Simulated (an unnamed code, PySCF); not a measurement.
# C4H5F3: results and run times by method

C4H5F3 (SMILES C=C(C)C(F)(F)F) has 12 atoms, and is taken here as neutral and with spin multiplicity 1. A run at the CCSD(T)/def2-SVP level (123 basis functions) took 28 s in the unnamed code, on 2 threads of an Intel Xeon Platinum 8259CL (Cascade Lake).

Neighbour distances: C–F 1.34 to 1.35 Å, C–C 1.34 to 1.50 Å, C–H 1.09 to 1.10 Å. Single points, computed with the unnamed code. Each one ran with 2 threads of an Intel Xeon Platinum 8259CL (Cascade Lake).

| Method | Basis | Energy (hartree) | Correlation energy (hartree) | Wall time | Notes |
| --- | --- | --- | --- | --- | --- |
| MP2 | def2-TZVPP (287 functions) | −454.28304 | −1.39603 | 13 s | 7 frozen orbitals |
| CCSD(T) | def2-SVP (123 functions) | −453.50381 | −1.16144 | 28 s | 7 frozen orbitals |

No ratio is drawn from the two times, since the runs differ in settings.

Another geometry was used too. Neighbour distances: C–F 1.34 to 1.35 Å, C–C 1.32 to 1.51 Å, C–H 1.08 to 1.09 Å. NMR calculation, run with PySCF 2.14.0 (with in-house routines). Settings: pcseg-1 (123 functions); density fitting; ωB97X-D. Result: mean C shielding 90.5 ppm, mean H shielding 28.35 ppm, HOMO–LUMO gap 11.49 eV.

Neighbour distances: C–F 1.34 to 1.35 Å, C–C 1.32 to 1.51 Å, C–H 1.08 to 1.09 Å. Single point, run with the unnamed code. Settings: def2-SVP (123 functions); no search from other starts. r²SCAN-D4 took 2.9 s on 2 threads of an Intel Xeon Platinum 8259CL (Cascade Lake). Result: energy −454.39534 hartree, HOMO–LUMO gap 6.03 eV.

The CCSD(T)/def2-SVP run was launched with `dft run input.yaml --threads 2 --pin off --max-ram 5220MiB --events-out events.jsonl --progress --plain --runs-dir runs`.

Times are wall-clock times, each measured once on a host shared with other jobs, which makes it rough. The unnamed code was a development build of December 2026, and later builds may differ in speed. Unless noted, its times include a search for a lower state from other starts. The results hold for the settings shown, and need not be converged.
